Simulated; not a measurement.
# The cost of calculations on CH3AlFSi

CH3AlFSi (SMILES C=[SiH][Al][F]) has 7 atoms, and is taken here as neutral and with spin multiplicity 2. A run at the r²SCAN-D4/def2-SVP level (79 basis functions) took 4.8 s, on 1 thread of an Intel Xeon Platinum 8259CL (Cascade Lake).

Neighbour distances include: Al–Si 2.44 Å, Al–F 1.67 Å, Si–C 1.77 Å, Si–H 1.51 Å. Single points, run with an electronic-structure code. Settings: unrestricted. Hardware for each run: 1 thread of an Intel Xeon Platinum 8259CL (Cascade Lake).
- r²SCAN-D4 (def2-SVP, 79 functions; no search from other starts): 4.8 s; energy −671.25124 hartree
- HF (STO-3G, 31 functions): 1.1 s; energy −661.70342 hartree

No ratio is drawn from the two times, since the runs differ in settings. ⟨S²⟩ of the unrestricted determinant reaches 1.48, against 0.75 for a pure spin state.

The r²SCAN-D4/def2-SVP run was launched with `dft run input.yaml --threads 1 --pin off --max-ram 2610MiB --events-out events.jsonl --progress --plain --runs-dir runs`.

Times are wall-clock times, each measured once on a host shared with other jobs, which makes it rough. The program was a development build of December 2026, and later builds may differ in speed. Unless noted, its times include a search for a lower state from other starts. Results belong to these settings; their convergence is not shown here.
